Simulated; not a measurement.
The cost of calculations on CGeO

CGeO has 3 atoms, and is taken here as neutral and with spin multiplicity 5, which need not be its ground state. A run at the CCSDT(Q)/cc-pVTZ level (103 basis functions) needed 2.0 min, on one NVIDIA H100 GPU and 2 threads of an AMD EPYC 7R13 (Zen 3).

Neighbour distances: Ge–O 1.62 Å, Ge–C 1.91 Å. Single points, run with an electronic-structure code.

Method          Basis                    Energy (hartree)  Correlation energy (hartree)  Dipole (D)  Wall time  Hardware                                            Notes
LDA             cc-pVTZ (103 functions)  −2186.03772       –                             –           10 s       1 × NVIDIA H100 + 2 threads, AMD EPYC 7R13 (Zen 3)  unrestricted
PBE             cc-pVTZ (103 functions)  −2189.65069       –                             –           13 s       1 × NVIDIA H100 + 2 threads, AMD EPYC 7R13 (Zen 3)  unrestricted
r²SCAN          cc-pVTZ (103 functions)  −2190.02541       –                             2.48        9.5 s      1 × NVIDIA H100 + 2 threads, AMD EPYC 7R13 (Zen 3)  unrestricted; also forces
HF              cc-pVTZ (103 functions)  −2187.89191       –                             –           21 s       1 thread, AMD EPYC 7R13 (Zen 3)                     unrestricted
B3LYP           cc-pVTZ (103 functions)  −2190.12312       –                             –           5.5 s      1 × NVIDIA H100 + 2 threads, AMD EPYC 7R13 (Zen 3)  unrestricted
PBE0            cc-pVTZ (103 functions)  −2189.68930       –                             2.50        8.5 s      1 × NVIDIA H100 + 2 threads, AMD EPYC 7R13 (Zen 3)  unrestricted; also forces
ωB97M-V         cc-pVTZ (103 functions)  −2189.92783       –                             2.50        7.0 s      1 × NVIDIA H100 + 2 threads, AMD EPYC 7R13 (Zen 3)  unrestricted; also forces
B2PLYP          cc-pVTZ (103 functions)  −2189.59299       –                             –           7.0 s      1 × NVIDIA H100 + 2 threads, AMD EPYC 7R13 (Zen 3)  16 frozen orbitals; unrestricted
RPA@PBE         cc-pVTZ (103 functions)  −2188.53446       −0.70496                      –           8.5 s      1 × NVIDIA H100 + 2 threads, AMD EPYC 7R13 (Zen 3)  16 frozen orbitals; unrestricted
MRCISD+Q(12,8)  STO-3G (28 functions)    −2162.81451       –                             –           12 s       1 thread, Arm Neoverse V1                           frozen core; restricted open-shell
CCSD(T)         cc-pVTZ (103 functions)  −2188.34385       −0.45191                      –           80 s       1 × NVIDIA H100 + 2 threads, AMD EPYC 7R13 (Zen 3)  16 frozen orbitals; unrestricted; also forces
CCSDT(Q)        cc-pVTZ (103 functions)  −2188.34850       −0.45656                      –           2.0 min    1 × NVIDIA H100 + 2 threads, AMD EPYC 7R13 (Zen 3)  16 frozen orbitals; unrestricted

No ratio to PBE/cc-pVTZ is drawn for the higher levels, because of different hardware or settings or searches for a lower state. CCSDT(Q)/cc-pVTZ lies 4.65 millihartree below CCSD(T)/cc-pVTZ.

The CCSDT(Q)/cc-pVTZ run was launched with:
    dft run in.yaml --threads 2 --pin off --events-out ev --progress --plain --max-ram 24576MiB --backend cuda --devices 0, --max-vram 18GiB

Times are wall-clock times, each measured once on a shared host, where other jobs can slow it. Other jobs may have used the GPU too. The times of the program are those of a development build of December 2026. Unless noted, its times include a search for a lower state from other starts. The results hold for the settings shown, and need not be converged.
